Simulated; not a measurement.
# Timings for CH6N2O: PBE, CCSD(T) and more

CH6N2O has 10 atoms, and is taken here as neutral and with spin multiplicity 1. A run at the CCSD(T)/def2-TZVPP level (208 basis functions) needed 49 s, on 4 threads of a virtual AMD Turin. Every run below took under a minute.

Neighbour distances: C–O 1.22 Å, C–N 1.34 Å, N–H 1.00 to 1.02 Å, C–H 1.11 Å. No bond of normal length joins NH3 and CH3NO, which come within 1.99 Å. The geometry need not be a minimum. Single points, computed with an electronic-structure code. Each run used 4 threads of a virtual AMD Turin.

| Method | Basis | Energy (hartree) | Correlation energy (hartree) | HOMO–LUMO gap (eV) | Wall time | Notes |
| --- | --- | --- | --- | --- | --- | --- |
| BLYP-D4 | def2-TZVPP (208 functions) | −226.51425 | – | – | 1.4 s |  |
| PBE-D4 | def2-TZVPP (208 functions) | −226.30847 | – | – | 1.5 s |  |
| B97M-V | def2-TZVPP (208 functions) | −226.52169 | – | – | 4.2 s |  |
| r²SCAN-D4 | def2-TZVPP (208 functions) | −226.44333 | – | – | 2.2 s |  |
| HF | STO-3G (26 functions) | −222.14938 | – | – | 0.20 s |  |
| B3LYP-D4 | def2-TZVPP (208 functions) | −226.58198 | – | – | 2.1 s |  |
| PBE0-D4 | def2-TZVPP (208 functions) | −226.31246 | – | 8.19 | 1.8 s |  |
| ωB97M-V | def2-TZVPP (208 functions) | −226.47492 | – | – | 3.7 s |  |
| PBE-QIDH | def2-TZVPP (208 functions) | −226.27508 | – | – | 3.3 s | 4 frozen orbitals |
| MP2 | def2-QZVPP (408 functions) | −226.15347 | −0.90413 | – | 13 s | 4 frozen orbitals |
| RPA@PBE | def2-TZVPP (208 functions) | −226.52511 | −1.33316 | – | 3.3 s | 4 frozen orbitals |
| CCSD(T) | def2-TZVPP (208 functions) | −226.13767 | −0.89910 | – | 49 s | 4 frozen orbitals |

With matching settings and hardware, PBE-QIDH/def2-TZVPP took about 2.2 times as long as PBE-D4/def2-TZVPP, RPA@PBE/def2-TZVPP about 2.2 times and CCSD(T)/def2-TZVPP about 34 times. No ratio to PBE-D4/def2-TZVPP is drawn for MP2/def2-QZVPP, since the runs differ in settings.

The CCSD(T)/def2-TZVPP run was launched with `dft run in.yaml --threads 4 --pin off --events-out ev --progress --plain --max-ram 9574MiB`.

Times are wall-clock times, each measured once on a host shared with other jobs, which makes it rough. The times of the program are those of a development build of December 2026. Unless noted, its times include a search for a lower state from other starts. The results hold for the settings shown, and need not be converged.
